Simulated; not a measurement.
# CH3AlBrF at 2 levels of theory: results, times and hardware

CH3AlBrF has 7 atoms, and is taken here with a charge of −1 and with spin multiplicity 2. A run at the revPBE0-D3(BJ)-ATM/aug-pcseg-2 level (270 basis functions) needed 32 s, on 2 threads of an Intel Xeon Platinum 8581C (Emerald Rapids).

Neighbour distances include: Al–Br 2.25 Å, Al–C 1.98 Å, C–F 1.39 Å, Al–H 1.58 Å. Single points with forces, run with an electronic-structure code. Settings: unrestricted. Each one ran with 2 threads of an Intel Xeon Platinum 8581C (Emerald Rapids).
- BLYP-D4 (aug-cc-pVTZ, 270 functions): 21 s; energy −2956.50976 hartree
- revPBE0-D3(BJ)-ATM (aug-pcseg-2, 270 functions): 32 s; energy −2956.22117 hartree

No ratio is drawn from the two times, since the runs differ in settings.

The revPBE0-D3(BJ)-ATM/aug-pcseg-2 run was launched with `dft run in.yaml --threads 2 --pin off --events-out ev --progress --plain --max-ram 4352MiB`.

Each time is the wall time of a single run on a host shared with other jobs, which makes it rough. The times of the program are those of a development build of December 2026. Unless noted, its times include a search for a lower state from other starts. The results hold for the settings shown, and need not be converged.
